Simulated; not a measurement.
# C2H2BLi at 2 levels of theory: results, times and hardware

C2H2BLi has 6 atoms, and is taken here with a charge of −1 and with spin multiplicity 2. A run at the r²SCAN-D4/def2-SVPD level (88 basis functions) needed 4.2 s, on 2 threads of an Intel Xeon at 2.5 GHz (Skylake/Cascade Lake).

Neighbour distances include: C–C 1.27 Å, B–C 1.41 Å, Li–C 2.07 to 2.17 Å, B–H 1.18 Å. Single points, run with an electronic-structure code. Settings: unrestricted. Each run used 2 threads of an Intel Xeon at 2.5 GHz (Skylake/Cascade Lake).

| Method | Basis | Energy (hartree) | Wall time | Notes |
| --- | --- | --- | --- | --- |
| r²SCAN-D4 | def2-SVPD (88 functions) | −109.50784 | 4.2 s | no search from other starts |
| HF | STO-3G (22 functions) | −107.43853 | 0.94 s |  |

No ratio is drawn from the two times, since the runs differ in settings. ⟨S²⟩ of the unrestricted determinant reaches 0.91, against 0.75 for a pure spin state.

The r²SCAN-D4/def2-SVPD run was launched with `dft run input.yaml --threads 2 --pin off --max-ram 4350MiB --events-out events.jsonl --progress --plain --runs-dir runs`.

Each time is the wall time of a single run on a shared host, where other jobs can slow it. The times of the program are those of a development build of December 2026. Unless noted, its times include a search for a lower state from other starts. The results hold for the settings shown, and need not be converged.
